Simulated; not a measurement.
Timings for Ga2PH: PBE, CCSDT(Q) and more

Ga2PH has 4 atoms, and is taken here as neutral and with spin multiplicity 1. A run at the CCSDT(Q)/cc-pVDZ level (77 basis functions) needed 15 s, on 1 thread of an Arm Neoverse V2. Every run below took under a minute.

Neighbour distances: Ga–P 2.39 Å, P–H 1.43 Å. Single points, computed with an electronic-structure code. Each run used 1 thread of an Arm Neoverse V2.

Method         Basis                   Energy (hartree)  Correlation energy (hartree)  HOMO–LUMO gap (eV)  Wall time  Notes
PBE            cc-pVDZ (77 functions)  −4190.87936       –                             2.37                2.4 s
revPBE         cc-pVDZ (77 functions)  −4191.27772       –                             –                   2.4 s
r²SCAN         cc-pVDZ (77 functions)  −4191.55553       –                             –                   5.5 s
HF             cc-pVDZ (77 functions)  −4218.57522       –                             8.27                0.93 s     density fitting; scalar-relativistic
B3LYP          cc-pVDZ (77 functions)  −4191.73886       –                             –                   3.2 s
PBE0           cc-pVDZ (77 functions)  −4190.98014       –                             3.90                3.2 s
ωB97M-V        cc-pVDZ (77 functions)  −4191.38905       –                             7.44                15 s
B2PLYP         cc-pVDZ (77 functions)  −4190.64961       –                             –                   5.5 s      33 frozen orbitals
MP2            6-31G (73 functions)    −4187.24245       −0.11309                      –                   3.9 s      33 frozen orbitals; unrestricted
RPA@PBE        cc-pVDZ (77 functions)  −4188.12101       −0.39854                      –                   3.8 s      33 frozen orbitals
MRCISD+Q(8,8)  cc-pVDZ (77 functions)  −4188.02891       –                             –                   43 s       frozen core
CCSD(T)        cc-pVDZ (77 functions)  −4188.02913       −0.25847                      –                   2.6 s      33 frozen orbitals
BCCD(T)        cc-pVDZ (77 functions)  −4188.02926       −0.25860                      –                   2.7 s      33 frozen orbitals
CCSDT(Q)       cc-pVDZ (77 functions)  −4188.03131       −0.26063                      –                   15 s       33 frozen orbitals

At the same numerical settings on the same kind of machine, MRCISD+Q(8,8)/cc-pVDZ took about 18 times as long as PBE/cc-pVDZ, CCSD(T)/cc-pVDZ about 1.1 times and CCSDT(Q)/cc-pVDZ about 6.3 times. No ratio to PBE/cc-pVDZ is drawn for MP2/6-31G, since the runs differ in settings. CCSDT(Q)/cc-pVDZ lies 2.18 millihartree below CCSD(T)/cc-pVDZ.

The CCSDT(Q)/cc-pVDZ run was launched with:
    dft run in.yaml --threads 1 --pin off --events-out ev --progress --plain --max-ram 2393MiB

Each time is the wall time of a single run on a host shared with other jobs, which makes it rough. The program was a development build of December 2026, and later builds may differ in speed. Unless noted, its times include a search for a lower state from other starts. The results hold for the settings shown, and need not be converged.
